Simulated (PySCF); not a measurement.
# HoH4O2 at 5 levels of theory: results, times and hardware

HoH4O2 has 7 atoms, and is taken here with a charge of +3 and with spin multiplicity 1. A run at the B3LYP level (81 basis functions) needed 3.1 s in PySCF, on 2 threads of an Arm Neoverse V1, building on an earlier run.

Neighbour distances: Ho–O 2.19 to 2.20 Å, O–H 0.99 to 1.00 Å. Single points with forces, computed with PySCF 2.14.0. Settings: Ho lcecp-1-SVP with ECP56, O def2-SVP, H def2-SVP (81 functions); density fitting; 10 f electrons in the core, outside the multiplicity; started from an earlier run.
- BLYP: 3.3 s on 2 threads of an Arm Neoverse V2; energy −189.13442 hartree, HOMO–LUMO gap 5.17 eV
- M06-L: 4.7 s on 2 threads of an Arm Neoverse V2; energy −189.19231 hartree, HOMO–LUMO gap 6.24 eV
- r²SCAN: 4.8 s on 2 threads of an Arm Neoverse V2; energy −189.13434 hartree, HOMO–LUMO gap 6.27 eV
- B3LYP: 3.1 s on 2 threads of an Arm Neoverse V1; energy −189.20696 hartree, HOMO–LUMO gap 7.33 eV
- CAM-B3LYP: 3.7 s on 2 threads of an Arm Neoverse V2; energy −189.10915 hartree, HOMO–LUMO gap 10.45 eV

No ratio to BLYP is drawn for the higher levels, because of different hardware or a start from an earlier run.

The B3LYP run was launched with `OMP_NUM_THREADS=2 python run.py`.

Each time is the wall time of a single run on a shared host, where other jobs can slow it. Results belong to these settings; their convergence is not shown here.
